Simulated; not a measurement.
# Timings for C4H9GeNSi: HF and r²SCAN

C4H9GeNSi (SMILES N#[C][GeH]([SiH3])[CH]1CC1) has 16 atoms, and is taken here as neutral and with spin multiplicity 1. A run at the r²SCAN-D4/def2-SVP level (165 basis functions) finished in 2.4 s, on 4 threads of an Arm Neoverse V2. Every run below took under ten seconds.

Neighbour distances include: Ge–Si 2.36 Å, Ge–C 1.92 to 1.97 Å, C–N 1.15 Å, C–C 1.49 to 1.50 Å. Single points, computed with an electronic-structure code. Hardware for each run: 4 threads of an Arm Neoverse V2.
- r²SCAN-D4 (def2-SVP, 165 functions; no search from other starts): 2.4 s; energy −2578.37219 hartree
- HF (STO-3G, 61 functions): 0.26 s; energy −2545.97421 hartree

No ratio is drawn from the two times, since the runs differ in settings.

The r²SCAN-D4/def2-SVP run was launched with `dft run input.yaml --threads 4 --pin off --max-ram 7830MiB --events-out events.jsonl --progress --plain --runs-dir runs`.

Each time is the wall time of a single run on a shared host, where other jobs can slow it. The times of the program are those of a development build of December 2026. Unless noted, its times include a search for a lower state from other starts. Results belong to these settings; their convergence is not shown here.
